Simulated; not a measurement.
# What HF and r²SCAN cost for C6H4FNO

C6H4FNO (SMILES O=Cc1ccncc1F) has 13 atoms, and is taken here as neutral and with spin multiplicity 1. A run at the r²SCAN-D4/def2-SVP level (146 basis functions) needed 5.4 s, on 2 threads of an Intel Xeon at 2.5 GHz (Skylake/Cascade Lake).

Neighbour distances include: C–F 1.34 Å, C–O 1.20 Å, C–N 1.32 Å, C–C 1.38 to 1.48 Å. Single points, run with an electronic-structure code. Each run used 2 threads of an Intel Xeon at 2.5 GHz (Skylake/Cascade Lake).
- r²SCAN-D4 (def2-SVP, 146 functions; no search from other starts): 5.4 s; energy −460.25686 hartree, HOMO–LUMO gap 3.19 eV
- HF (STO-3G, 49 functions): 0.93 s; energy −452.31868 hartree

No cost ratio is given, since the runs differ in settings.

The r²SCAN-D4/def2-SVP run was launched with `dft run input.yaml --threads 2 --pin off --max-ram 5220MiB --events-out events.jsonl --progress --plain --runs-dir runs`.

Times are wall-clock times, each measured once on a host shared with other jobs, which makes it rough. The program was a development build of December 2026, and later builds may differ in speed. Unless noted, its times include a search for a lower state from other starts. Results belong to these settings; their convergence is not shown here.
